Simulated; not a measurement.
Timings for GeSi3H10O: r²SCAN, CCSD(T) and more

GeSi3H10O (SMILES O[SiH]([SiH3])[SiH2][GeH3]) has 15 atoms, and is taken here as neutral and with spin multiplicity 1. A run at the CCSD(T)/def2-SVP level (150 basis functions) took 83 s, on 2 threads of an Arm Neoverse N1. Every run below took under five minutes.

Neighbour distances include: Ge–Si 2.38 Å, Si–Si 2.34 to 2.36 Å, Si–O 1.69 Å, Ge–H 1.54 Å. Single points, computed with an electronic-structure code. Hardware for each run: 2 threads of an Arm Neoverse N1.

Method   Basis                       Energy (hartree)  Correlation energy (hartree)  Wall time  Notes
MP2      def2-TZVPP (345 functions)  −3023.83566       −0.88462                      32 s       25 frozen orbitals
CCSD(T)  def2-SVP (150 functions)    −3023.09893       −0.82129                      83 s       25 frozen orbitals

No ratio is drawn from the two times, since the runs differ in settings.

Another geometry was used too. Neighbour distances include: Ge–Si 2.33 Å, Si–Si 2.32 to 2.33 Å, Si–O 1.64 Å, Ge–H 1.50 Å. Single point, run with an electronic-structure code. Settings: def2-SVP (150 functions); no search from other starts. r²SCAN-D4 took 7.2 s on 2 threads of an Arm Neoverse N1. Result: energy −3026.01593 hartree, HOMO–LUMO gap 5.24 eV.

The CCSD(T)/def2-SVP run was launched with:
    dft run input.yaml --threads 2 --pin off --max-ram 5220MiB --events-out events.jsonl --progress --plain --runs-dir runs

Each time is the wall time of a single run on a shared host, where other jobs can slow it. The times of the program are those of a development build of December 2026. Unless noted, its times include a search for a lower state from other starts. Results belong to these settings; their convergence is not shown here.
